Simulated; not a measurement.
# The cost of calculations on CHAlNaSi

CHAlNaSi (SMILES [Na][Al]1[CH]=[Si+]1) has 5 atoms, and is taken here with a charge of +1 and with spin multiplicity 3, which need not be its ground state. A run at the r²SCAN-D4/def2-SVP level (70 basis functions) needed 9.3 s, on 1 thread of an AMD EPYC (Zen 3).

Neighbour distances include: Al–Si 2.46 Å, Na–Al 2.89 Å, Si–C 1.84 Å, Al–C 1.95 Å. Single points, computed with an electronic-structure code. Settings: unrestricted. Each one ran with 1 thread of an AMD EPYC (Zen 3).
- r²SCAN-D4 (def2-SVP, 70 functions; no search from other starts): 9.3 s; energy −732.24109 hartree
- HF (STO-3G, 33 functions): 4.2 s; energy −722.21171 hartree

No ratio is drawn from the two times, since the runs differ in settings.

The r²SCAN-D4/def2-SVP run was launched with `dft run input.yaml --threads 1 --pin off --max-ram 2610MiB --events-out events.jsonl --progress --plain --runs-dir runs`.

Times are wall-clock times, each measured once on a shared host, where other jobs can slow it. The times of the program are those of a development build of December 2026. Unless noted, its times include a search for a lower state from other starts. Results belong to these settings; their convergence is not shown here.
